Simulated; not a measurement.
# Sr8Zr8HO23 at 2 levels of theory: results, times and hardware

The system is a supercell of composition Sr8Zr8HO23 with a charge of −1 per cell. A run at the HSE06 level (40 atoms, 1×1×1 shifted k mesh) needed 7.8 s, on one NVIDIA GB200 GPU and 8 threads of an Arm Neoverse V2. Every run below took under a minute.

Cell: 40 atoms, edges of 8.260 Å, angles of 90°, 14.09 Å³ per atom. Single point with forces, populations and analysis of states, run with an electronic-structure code. Settings: plane waves to 420 eV with PAW; a 1×1×1 shifted k mesh; no spin polarisation; symmetry off. HSE06 took 7.8 s on one NVIDIA GB200 GPU and 8 threads of an Arm Neoverse V2. Result: gap 0.63 eV, largest force 0.293 eV/Å.

At one k point in this cell, the results of HSE06 may be off.

Starting cell: 40 atoms, edges of 8.260 Å, angles of 90°, 14.09 Å³ per atom. Its atoms' positions may differ from those above. Relaxation of the atoms, computed with an electronic-structure code. Further output: populations. Settings: plane waves to 420 eV with PAW; a 1×1×1 shifted k mesh; no spin polarisation; symmetry off. PBEsol took 15 s on one NVIDIA GB200 GPU and 8 threads of an Arm Neoverse V2. Result: gap 0.19 eV.

The HSE06 run was launched with `dft run in.yaml --threads 8 --pin off --max-ram 118750MiB --runs-dir r --events-out ev --progress --plain --backend cuda --devices 0, --max-vram 170GiB`.

Times are wall-clock times, each measured once on a host shared with other jobs, which makes it rough. Other jobs may have used the GPU too. The times of the program are those of a development build of December 2026. Gaps lie between the cell's highest filled and lowest empty level on the k mesh. The 1×1×1 mesh is coarse, and a denser one would cost more. Results belong to these settings; their convergence is not shown here.
